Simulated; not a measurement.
# CH5AlBeO2 at 3 levels of theory: results, times and hardware

CH5AlBeO2 (SMILES [CH3][AlH][O][Be][OH]) has 10 atoms, and is taken here as neutral and with spin multiplicity 1. A run at the CCSD(T)/def2-SVP level (94 basis functions) finished in 5.4 s, on 2 threads of an Arm Neoverse V2.

Neighbour distances include: Al–O 1.70 Å, Al–C 1.95 Å, Be–O 1.41 to 1.42 Å, Al–H 1.59 Å. Single points, run with an electronic-structure code. Each run used 2 threads of an Arm Neoverse V2.
- MP2 (def2-TZVPP, 224 functions; 8 frozen orbitals): 3.6 s; energy −448.15354 hartree, correlation energy −0.80430 hartree
- CCSD(T) (def2-SVP, 94 functions; 8 frozen orbitals): 5.4 s; energy −447.66732 hartree, correlation energy −0.65768 hartree

No cost ratio is given, since the runs differ in settings.

Another geometry was used too. Neighbour distances include: Al–O 1.66 Å, Al–C 1.99 Å, Be–O 1.37 to 1.43 Å, Al–H 1.54 Å. Single point, computed with an electronic-structure code. Settings: def2-SVP (94 functions); no search from other starts. r²SCAN-D4 took 1.6 s on 2 threads of an Arm Neoverse V2. Result: energy −448.54002 hartree.

The CCSD(T)/def2-SVP run was launched with `dft run input.yaml --threads 2 --pin off --max-ram 4350MiB --events-out events.jsonl --progress --plain --runs-dir runs`.

Times are wall-clock times, each measured once on a shared host, where other jobs can slow it. The program was a development build of December 2026, and later builds may differ in speed. Unless noted, its times include a search for a lower state from other starts. Results belong to these settings; their convergence is not shown here.
